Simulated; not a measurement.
What LDA and CCSD(T) cost for C2H7B2Cl

C2H7B2Cl (SMILES BB(C)CCl) has 12 atoms, and is taken here as neutral and with spin multiplicity 1. A run at the CCSD(T)/def2-TZVPP level (264 basis functions) finished in 1.7 min, on 4 threads of an Intel Xeon Platinum 8259CL (Cascade Lake).

Neighbour distances include: C–Cl 1.80 Å, B–C 1.57 Å, B–B 1.66 Å, C–H 1.09 to 1.10 Å. Single points, computed with an electronic-structure code. Each one ran with 4 threads of an Intel Xeon Platinum 8259CL (Cascade Lake).

Method     Basis                       Energy (hartree)  Correlation energy (hartree)  HOMO–LUMO gap (eV)  Dipole (D)  Wall time  Notes
LDA        def2-TZVPP (264 functions)  −587.50930        –                             3.94                –           1.9 s
BLYP-D4    def2-TZVPP (264 functions)  −590.28396        –                             4.28                –           2.5 s
B97M-V     def2-TZVPP (264 functions)  −590.25676        –                             4.84                –           8.0 s
r²SCAN-D4  def2-TZVPP (264 functions)  −590.23122        –                             4.85                2.48        4.6 s      also forces
HSE06-D4   def2-TZVPP (264 functions)  −590.01157        –                             5.76                –           6.5 s
LC-ωPBE    def2-TZVPP (264 functions)  −590.12887        –                             11.68               –           3.6 s
PBE0-D4    def2-TZVPP (264 functions)  −590.02903        –                             6.55                –           3.6 s
PBE-QIDH   def2-TZVPP (264 functions)  −589.91758        –                             –                   –           7.0 s      9 frozen orbitals
MP2        def2-QZVPP (508 functions)  −589.51534        −0.78819                      –                   –           27 s       9 frozen orbitals
RPA@PBE    def2-TZVPP (264 functions)  −589.94017        −1.28218                      –                   –           6.0 s      9 frozen orbitals
CCSD(T)    def2-TZVPP (264 functions)  −589.53830        −0.82991                      –                   –           1.7 min    9 frozen orbitals

With matching settings and hardware, PBE-QIDH/def2-TZVPP took about 3.8 times as long as LDA/def2-TZVPP, RPA@PBE/def2-TZVPP about 3.2 times and CCSD(T)/def2-TZVPP about 55 times. No ratio to LDA/def2-TZVPP is drawn for r²SCAN-D4/def2-TZVPP or MP2/def2-QZVPP, since the runs differ in settings.

Each time is the wall time of a single run on a host shared with other jobs, which makes it rough. The times of the program are those of a development build of December 2026. Unless noted, its times include a search for a lower state from other starts. Results belong to these settings; their convergence is not shown here.
